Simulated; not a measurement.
# B3: results and run times by method

B3 has 3 atoms, and is taken here as neutral and with spin multiplicity 2. A run at the RPA@PBE/def2-TZVP level (93 basis functions) finished in 0.70 s, on 4 threads of an Arm Neoverse V1, building on an earlier run.

Neighbour distances: B–B 1.56 Å. Single points, computed with an electronic-structure code. Settings: unrestricted; no search from other starts. Hardware for each run: 4 threads of an Arm Neoverse V1.

| Method | Basis | Energy (hartree) | Correlation energy (hartree) | Wall time | Notes |
| --- | --- | --- | --- | --- | --- |
| PBE-D4 | def2-TZVP (93 functions) | −74.19064 | – | 0.65 s | started from an earlier run; also forces |
| revPBE-D4 | def2-TZVP (93 functions) | −74.30285 | – | 0.55 s | started from an earlier run |
| r²SCAN-D4 | def2-TZVP (93 functions) | −74.25636 | – | 1.3 s | started from an earlier run |
| HF | STO-3G (15 functions) | −72.74470 | – | 0.05 s |  |
| BHLYP-D4 | def2-TZVP (93 functions) | −74.24946 | – | 0.65 s | started from an earlier run |
| r²SCAN0-D4 | def2-TZVP (93 functions) | −74.24277 | – | 1.4 s | started from an earlier run |
| ωB97M-V | def2-TZVP (93 functions) | −74.26202 | – | 4.0 s | started from an earlier run |
| B2PLYP | def2-TZVP (93 functions) | −74.22087 | – | 0.70 s | 3 frozen orbitals; started from an earlier run |
| MP2 | def2-TZVP (93 functions) | −74.02074 | −0.22322 | 0.30 s | 3 frozen orbitals; started from an earlier run |
| RPA@PBE | def2-TZVP (93 functions) | −74.23670 | −0.47901 | 0.70 s | 3 frozen orbitals; started from an earlier run |

No ratio to PBE-D4/def2-TZVP is drawn for the higher levels, since the runs differ in settings. ⟨S²⟩ of the unrestricted determinant reaches 1.54, against 0.75 for a pure spin state.

The RPA@PBE/def2-TZVP run was launched with `dft run in.yaml --threads 4 --pin off --events-out ev --progress --plain --max-ram 3916MiB`.

Each time is the wall time of a single run on a shared host, where other jobs can slow it. The program was a development build of December 2026, and later builds may differ in speed. The results hold for the settings shown, and need not be converged.
